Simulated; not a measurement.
# What PBE0 and CCSD(T) cost for CH3AlGaSi

CH3AlGaSi has 7 atoms, and is taken here as neutral and with spin multiplicity 2. A run at the CCSD(T)/def2-SVP level (97 basis functions) finished in 39 s, on 2 threads of an Intel Xeon Platinum 8375C (Ice Lake). Every run below took under five minutes.

Neighbour distances include: Ga–Si 2.42 Å, Ga–Al 2.54 Å, Al–Si 2.86 Å, Si–C 1.91 Å. Single points, computed with an electronic-structure code. Settings: unrestricted. Each run used 2 threads of an Intel Xeon Platinum 8375C (Ice Lake).
- PBE0 (def2-TZVPD, 204 functions; also forces): 32 s; energy −2496.12536 hartree, dipole 0.99 D
- MP2 (def2-TZVPP, 205 functions; 20 frozen orbitals): 79 s; energy −2494.21979 hartree, correlation energy −0.54883 hartree
- CCSD(T) (def2-SVP, 97 functions; 20 frozen orbitals): 39 s; energy −2493.73179 hartree, correlation energy −0.53810 hartree

No ratio to PBE0/def2-TZVPD is drawn for MP2/def2-TZVPP or CCSD(T)/def2-SVP, since the runs differ in settings. ⟨S²⟩ of the unrestricted determinant reaches 1.29, against 0.75 for a pure spin state. The T1 diagnostic reaches 0.053, so coupled cluster is less dependable here than usual.

The CCSD(T)/def2-SVP run was launched with `dft run input.yaml --threads 2 --pin off --max-ram 4350MiB --events-out events.jsonl --progress --plain --runs-dir runs`.

Each time is the wall time of a single run on a host shared with other jobs, which makes it rough. The times of the program are those of a development build of December 2026. Unless noted, its times include a search for a lower state from other starts. Results belong to these settings; their convergence is not shown here.
